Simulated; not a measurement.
# What PBE and CCSD(T) cost for CHLiN

CHLiN has 4 atoms, and is taken here as neutral and with spin multiplicity 2. A run at the CCSD(T)/def2-TZVPP level (95 basis functions) finished in 5.5 s, on 2 threads of an AMD EPYC 7B13 (Zen 3). Every run below took under ten seconds.

Neighbour distances: C–N 1.17 Å, Li–N 1.76 Å. No bond of normal length joins CLiN and H, which come within 2.48 Å. Single points, run with an electronic-structure code. Settings: def2-TZVPP (95 functions); unrestricted. Each run used 2 threads of an AMD EPYC 7B13 (Zen 3).
- PBE-D4: 0.90 s; energy −100.77937 hartree
- r²SCAN-D4: 1.9 s; energy −100.85651 hartree
- B3LYP-D4: 1.1 s; energy −100.93172 hartree
- PBE0-D4: 1.9 s; energy −100.78446 hartree
- ωB97M-V: 2.7 s; energy −100.88397 hartree
- CCSD(T) (2 frozen orbitals): 5.5 s; energy −100.71643 hartree, correlation energy −0.39216 hartree

No ratio to PBE-D4 is drawn for the higher levels, because of different settings or searches for a lower state.

The CCSD(T) run was launched with `dft run in.yaml --threads 2 --pin off --events-out ev --progress --plain --max-ram 4352MiB`.

Times are wall-clock times, each measured once on a host shared with other jobs, which makes it rough. The program was a development build of December 2026, and later builds may differ in speed. Unless noted, its times include a search for a lower state from other starts. The results hold for the settings shown, and need not be converged.
